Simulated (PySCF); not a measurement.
# How long does PBE0 take for C3H4F3PSe?

C3H4F3PSe (SMILES FC(F)(F)C1C[PH]1=[Se]) has 12 atoms, and is taken here as neutral and with spin multiplicity 1. A TDDFT calculation at the PBE0/def2-SVPD level (226 basis functions) needed 32 s in PySCF, on 1 thread of an AMD EPYC 7B13 (Zen 3). Every run below took under a minute.

Neighbour distances include: P–Se 2.07 Å, C–P 1.83 to 1.85 Å, C–F 1.34 to 1.35 Å, C–C 1.50 to 1.54 Å. TDDFT calculations with polarisability, computed with PySCF 2.14.0 (with in-house routines). Settings: def2-SVPD (226 functions); density fitting. Hardware for each run: 1 thread of an AMD EPYC 7B13 (Zen 3).
- BHandHLYP (6 singlets and 2 triplets; continuum solvent, chloroform): 33 s; lowest singlet excitation 4.61 eV, HOMO–LUMO gap 7.71 eV
- PBE0 (6 singlets and 2 triplets): 32 s; lowest singlet excitation 4.28 eV, HOMO–LUMO gap 5.74 eV

No cost ratio is given, since the runs differ in settings.

Times are wall-clock times, each measured once on a shared host, where other jobs can slow it. Results belong to these settings; their convergence is not shown here.
